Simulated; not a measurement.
# The cost of calculations on C3H4BNO

C3H4BNO (SMILES Bc1cocn1) has 10 atoms, and is taken here as neutral and with spin multiplicity 1. A run at the CCSD(T)/def2-SVP level (104 basis functions) finished in 9.3 s, on 2 threads of an Arm Neoverse V1.

Neighbour distances include: C–O 1.34 to 1.36 Å, C–N 1.28 to 1.40 Å, C–C 1.38 Å, B–C 1.53 Å. Single points, computed with an electronic-structure code. Each one ran with 2 threads of an Arm Neoverse V1.
- MP2 (def2-TZVPP, 242 functions; 6 frozen orbitals): 5.4 s; energy −270.98744 hartree, correlation energy −0.99078 hartree
- CCSD(T) (def2-SVP, 104 functions; 6 frozen orbitals): 9.3 s; energy −270.55784 hartree, correlation energy −0.87205 hartree

No cost ratio is given, since the runs differ in settings.

Another geometry was used too. Neighbour distances include: C–O 1.34 to 1.35 Å, C–N 1.28 to 1.39 Å, C–C 1.38 Å, B–C 1.53 Å. Single point, computed with an electronic-structure code. Settings: def2-SVP (104 functions); no search from other starts. r²SCAN-D4 took 1.8 s on 2 threads of an Arm Neoverse V1. Result: energy −271.15318 hartree, HOMO–LUMO gap 4.32 eV.

The CCSD(T)/def2-SVP run was launched with `dft run input.yaml --threads 2 --pin off --max-ram 5220MiB --events-out events.jsonl --progress --plain --runs-dir runs`.

Times are wall-clock times, each measured once on a host shared with other jobs, which makes it rough. The times of the program are those of a development build of December 2026. Unless noted, its times include a search for a lower state from other starts. Results belong to these settings; their convergence is not shown here.
